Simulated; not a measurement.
# What HF and r²SCAN cost for ZrH4SeO3

ZrH4SeO3 has 9 atoms, and is taken here as neutral and with spin multiplicity 1. A run at the r²SCAN-D4/def2-SVP level (125 basis functions) needed 3.9 s, on 2 threads of an Arm Neoverse V2. Every run below took under ten seconds.

Neighbour distances include: Zr–Se 2.52 Å, Zr–O 1.87 Å, Zr–H 2.55 Å, Se–H 1.44 Å. Single points, run with an electronic-structure code. Each one ran with 2 threads of an Arm Neoverse V2.
- r²SCAN-D4 (def2-SVP, 125 functions; no search from other starts; core potential): 3.9 s; energy −2676.35002 hartree, HOMO–LUMO gap 4.67 eV
- HF (STO-3G, 64 functions): 0.72 s; energy −6100.92063 hartree

No cost ratio is given, since the runs differ in settings.

The r²SCAN-D4/def2-SVP run was launched with `dft run input.yaml --threads 2 --pin off --max-ram 5220MiB --events-out events.jsonl --progress --plain --runs-dir runs`.

Times are wall-clock times, each measured once on a host shared with other jobs, which makes it rough. The times of the program are those of a development build of December 2026. Unless noted, its times include a search for a lower state from other starts. The results hold for the settings shown, and need not be converged.
